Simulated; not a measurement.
# C6Cr at 8 levels of theory: results, times and hardware

C6Cr has 7 atoms, and is taken here with a charge of −1 and with spin multiplicity 2. A run at the MP2/def2-TZVPD level (270 basis functions) took 25 s, on 4 threads of an Arm Neoverse V1, building on an earlier run. Every run below took under five minutes.

Neighbour distances: Cr–C 1.87 to 2.39 Å, C–C 1.30 to 1.43 Å. Single points, run with an electronic-structure code. Settings: unrestricted; no search from other starts. Each run used 4 threads of an Arm Neoverse V1.

| Method | Basis | Energy (hartree) | Correlation energy (hartree) | Wall time | Notes |
| --- | --- | --- | --- | --- | --- |
| PBE-D4 | def2-TZVPD (270 functions) | −1272.45419 | – | 60 s | started from an earlier run; also forces |
| r²SCAN-D4 | def2-TZVPD (270 functions) | −1272.79354 | – | 48 s | started from an earlier run |
| HF | STO-3G (48 functions) | −1256.29678 | – | 0.85 s |  |
| PBE0-D4 | def2-TZVPD (270 functions) | −1272.43224 | – | 33 s | started from an earlier run |
| r²SCAN0-D4 | def2-TZVPD (270 functions) | −1272.69842 | – | 60 s | started from an earlier run |
| r²SCANh-D4 | def2-TZVPD (270 functions) | −1272.75334 | – | 52 s | started from an earlier run |
| PBE-QIDH | def2-TZVPD (270 functions) | −1272.20134 | – | 94 s | 11 frozen orbitals; started from an earlier run |
| MP2 | def2-TZVPD (270 functions) | −1271.49893 | −1.23946 | 25 s | 11 frozen orbitals; started from an earlier run |

No ratio to PBE-D4/def2-TZVPD is drawn for the higher levels, since the runs differ in settings. The highest filled level lies above zero in at least one run, where the extra charge is then held only by the finite basis. ⟨S²⟩ of the unrestricted determinant reaches 3.29, against 0.75 for a pure spin state.

The MP2/def2-TZVPD run was launched with `dft run in.yaml --threads 4 --pin off --events-out ev --progress --plain --max-ram 4787MiB`.

Times are wall-clock times, each measured once on a shared host, where other jobs can slow it. The program was a development build of December 2026, and later builds may differ in speed. The results hold for the settings shown, and need not be converged.
